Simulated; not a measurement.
# Timings for Ba6O6: PBE, RPA@PBE and more

Ba6O6 has 12 atoms, and is taken here with a charge of +1 and with spin multiplicity 2. A run at the RPA@PBE/def2-SVP level (264 basis functions) took 49 s, on 4 threads of an Arm Neoverse V2, building on an earlier run. Every run below took under five minutes.

Neighbour distances: Ba–Ba 3.69 to 5.13 Å, Ba–O 2.34 to 2.66 Å, O–O 1.50 Å. Single points, computed with an electronic-structure code. Settings: unrestricted; core potential. Hardware for each run: 4 threads of an Arm Neoverse V2.

| Method | Basis | Energy (hartree) | Correlation energy (hartree) | Wall time | Notes |
| --- | --- | --- | --- | --- | --- |
| PBE-D4 | def2-SVP (264 functions) | −603.94483 | – | 29 s | no search from other starts; started from an earlier run |
| r²SCAN-D4 | def2-TZVP (426 functions) | −604.80783 | – | 75 s | no search from other starts; started from an earlier run |
| B3LYP | def2-SVPD (336 functions) | −604.60769 | – | 98 s | scalar-relativistic; also forces |
| PBE0-D4 | def2-SVP (264 functions) | −603.76406 | – | 43 s | no search from other starts; started from an earlier run |
| B2PLYP | def2-TZVP (426 functions) | −604.12336 | – | 2.8 min | 6 frozen orbitals; no search from other starts; started from an earlier run |
| MP2 | def2-SVP (264 functions) | −601.64940 | −1.93116 | 29 s | 6 frozen orbitals; no search from other starts; started from an earlier run |
| RPA@PBE | def2-SVP (264 functions) | −602.48714 | −2.94305 | 49 s | 6 frozen orbitals; no search from other starts; started from an earlier run |

No ratio to PBE-D4/def2-SVP is drawn for the higher levels, because of different settings or a start from an earlier run.

The RPA@PBE/def2-SVP run was launched with `dft run in.yaml --threads 4 --pin off --events-out ev --progress --plain --max-ram 6963MiB`.

Times are wall-clock times, each measured once on a host shared with other jobs, which makes it rough. The program was a development build of December 2026, and later builds may differ in speed. Unless noted, its times include a search for a lower state from other starts. The results hold for the settings shown, and need not be converged.
